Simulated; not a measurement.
# The cost of calculations on SiH4SO

SiH4SO has 7 atoms, and is taken here as neutral and with spin multiplicity 1. A run at the CCSD(T)/def2-TZVPP level (171 basis functions) took 31 s, on 2 threads of an Arm Neoverse V1. Every run below took under a minute.

Neighbour distances: Si–S 1.98 Å, Si–O 1.96 Å, Si–H 1.48 to 1.49 Å, O–H 0.97 to 0.98 Å. Single points, computed with an electronic-structure code. Settings: def2-TZVPP (171 functions). Hardware for each run: 2 threads of an Arm Neoverse V1.

| Method | Energy (hartree) | Correlation energy (hartree) | HOMO–LUMO gap (eV) | Wall time | Notes |
| --- | --- | --- | --- | --- | --- |
| PBE-D4 | −764.99412 | – | – | 1.6 s |  |
| r²SCAN-D4 | −765.30439 | – | – | 3.7 s |  |
| B3LYP-D4 | −765.44339 | – | – | 2.3 s |  |
| PBE0-D4 | −765.05496 | – | 5.54 | 2.3 s |  |
| ωB97M-V | −765.32174 | – | – | 9.0 s |  |
| CCSD(T) | −764.34562 | −0.61054 | – | 31 s | 11 frozen orbitals |

On like hardware and at like settings, r²SCAN-D4 took about 2.2 times as long as PBE-D4, ωB97M-V about 5.5 times and CCSD(T) about 19 times.

The CCSD(T) run was launched with `dft run in.yaml --threads 2 --pin off --events-out ev --progress --plain --max-ram 4352MiB`.

Each time is the wall time of a single run on a shared host, where other jobs can slow it. The times of the program are those of a development build of December 2026. Unless noted, its times include a search for a lower state from other starts. Results belong to these settings; their convergence is not shown here.
